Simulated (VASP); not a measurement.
# Timings for FeNi: PBE, r²SCAN and more

The system is a crystal of composition FeNi. A run at the r²SCAN level (2 atoms, 14×14×8 k mesh) finished in 9.9 min in VASP, with 1 MPI rank on an AMD EPYC (Zen 5).

Cell: 2 atoms, space group Cmmm, edges of 2.448, 2.448 and 3.949 Å, angles of 90°, 90° and 108.1°, 11.24 Å³ per atom. Single points with forces, stress and populations, run with VASP 6.6.1. Settings: spin-polarised.

| Method | Basis | k mesh | Gap (eV) | Pressure (GPa) | Net moment (μB) | Wall time | Hardware |
| --- | --- | --- | --- | --- | --- | --- | --- |
| PBE | PAW (Fe, Ni), 600 eV | 8×8×4 | none | 3.4 | 3.34 | 41 s | 1 MPI rank, Intel Xeon Platinum 8375C (Ice Lake) |
| PBEsol | PAW (Fe, Ni), 600 eV | 22×22×14 | none | −6.4 | 3.27 | 10 min | 1 MPI rank, AMD EPYC (Zen 5) |
| r²SCAN | PAW (Fe, Ni), 520 eV | 14×14×8 | none | 0.0 | 3.55 | 9.9 min | 1 MPI rank, AMD EPYC (Zen 5) |

No ratio to PBE is drawn for r²SCAN, since the runs differ in hardware and settings. The time of r²SCAN includes a first step with PBE, which took 2.0 min.

Each step of the r²SCAN run was launched with `mpirun -np 1 vasp_std > vasp.out`.

Times are wall-clock times, each measured once on a host shared with other jobs, which makes it rough. The results hold for the settings shown, and need not be converged.
